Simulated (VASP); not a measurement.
# How long does HSE06 take for Ge3Si13?

The system is a periodic cell of composition Ge3Si13. A run at the HSE06 level (64 atoms, 1×1×1 k mesh) took 10 min in VASP, on one NVIDIA H100 GPU and 1 MPI rank on an Intel Xeon Platinum 8481C (Sapphire Rapids).

Cell: 64 atoms, space group P1, edges of 10.943 Å, angles of 90°, 20.48 Å³ per atom. Single points with forces and stress, computed with VASP 6.6.1. Settings: plane waves to 520 eV with PAW (Ge_d, Si); no spin polarisation.

| Method | k mesh | Gap (eV) | Pressure (GPa) | Largest force (eV/Å) | Wall time | Hardware | Notes |
| --- | --- | --- | --- | --- | --- | --- | --- |
| PBEsol | 1×1×1 shifted | 0.98 | 0.1 | 0.086 | 57 min | 1 MPI rank, virtual AMD Turin | symmetry off; also fields on a grid |
| HSE06 | 1×1×1 | 1.17 | 0.8 | 0.096 | 10 min | 1 × NVIDIA H100 + 1 MPI rank, Intel Xeon Platinum 8481C (Sapphire Rapids) | PRECFOCK = Fast |

No cost ratio is given, since the runs differ in hardware and settings. The time of HSE06 includes a first step with PBE, which took 83 s. A busy host probably lengthened the run of PBEsol.

Each step of the HSE06 run was launched with `mpirun -np 1 vasp_gam > vasp.out`.

Each time is the wall time of a single run on a host shared with other jobs, which makes it rough. Other jobs may have used the GPU too. Gaps are read on the k mesh, which can miss the band edges. Results belong to these settings; their convergence is not shown here.
